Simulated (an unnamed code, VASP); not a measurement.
# The cost of calculations on TaGe

The system is a crystal of composition TaGe. A relaxation of cell and atoms at the r²SCAN+SOC level (4 atoms, 6×6×6 k mesh) needed 6.4 min in the unnamed code, on 2 threads of an Intel Xeon Platinum 8375C (Ice Lake), building on an earlier run.

Starting cell: 4 atoms, space group I4_1/amd, edges of 3.375, 3.375 and 6.246 Å, angles of 74.3°, 74.3° and 90°, 16.44 Å³ per atom. Relaxation of cell and atoms, run with the unnamed code. Further output: DOS, Bader charges, populations and fields on a grid. Settings: plane waves to 500 eV with fully relativistic PAW; a 6×6×6 k mesh; noncollinear spin; started from an earlier run. r²SCAN+SOC took 6.4 min on 2 threads of an Intel Xeon Platinum 8375C (Ice Lake). Result: relaxed volume 16.50 Å³/atom, no gap.

Starting cell: 4 atoms, space group I4_1/amd, edges of 3.391, 3.391 and 6.280 Å, angles of 74.3°, 74.3° and 90°, 16.69 Å³ per atom. Relaxation of cell and atoms, run with VASP 6.6.1. Settings: plane waves to 500 eV with PAW (Ge_d, Ta_pv); a 6×6×6 k mesh; no spin polarisation; PBE. Result: relaxed volume 16.87 Å³/atom, no gap.

The r²SCAN+SOC run was launched with `dft run input.yaml --threads 2 --pin off --max-ram 3584MiB --backend cpu --events-out ev --progress --plain --runs-dir out`.

Each time is the wall time of a single run on a shared host, where other jobs can slow it. The times of the unnamed code are those of a development build of December 2026. The results hold for the settings shown, and need not be converged.
